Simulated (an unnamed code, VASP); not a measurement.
# Sr3CdO4: results and run times by method

The system is a crystal of composition Sr3CdO4. A relaxation of cell and atoms at the r²SCAN+rVV10 level (8 atoms, 6×6×6 k mesh) needed 3.8 min in the unnamed code, on 4 threads of an Arm Neoverse V1.

Starting cell: 8 atoms, space group I-42m, edges of 6.545 Å, angles of 130.7°, 130.7° and 72.3°, 19.70 Å³ per atom. Relaxation of cell and atoms, run with the unnamed code. Settings: plane waves to 500 eV with PAW; a 6×6×6 k mesh; no spin polarisation. r²SCAN+rVV10 took 3.8 min on 4 threads of an Arm Neoverse V1. Result: relaxed volume 17.57 Å³/atom, gap 2.46 eV.

The cell is the same as at the start above. Single point with forces and stress, run with VASP 6.6.1. Settings: plane waves to 600 eV with PAW (Cd, O, Sr_sv); a 6×6×6 k mesh; no spin polarisation. PBEsol result: gap 1.94 eV, pressure 0.6 GPa, largest force 0.022 eV/Å.

The r²SCAN+rVV10 run was launched with `dft run input.yaml --threads 4 --pin off --max-ram 4608MiB --backend cpu --events-out ev --progress --plain --runs-dir out`.

Each time is the wall time of a single run on a shared host, where other jobs can slow it. The unnamed code was a development build of December 2026, and later builds may differ in speed. Gaps are read on the k mesh, which can miss the band edges. Results belong to these settings; their convergence is not shown here.
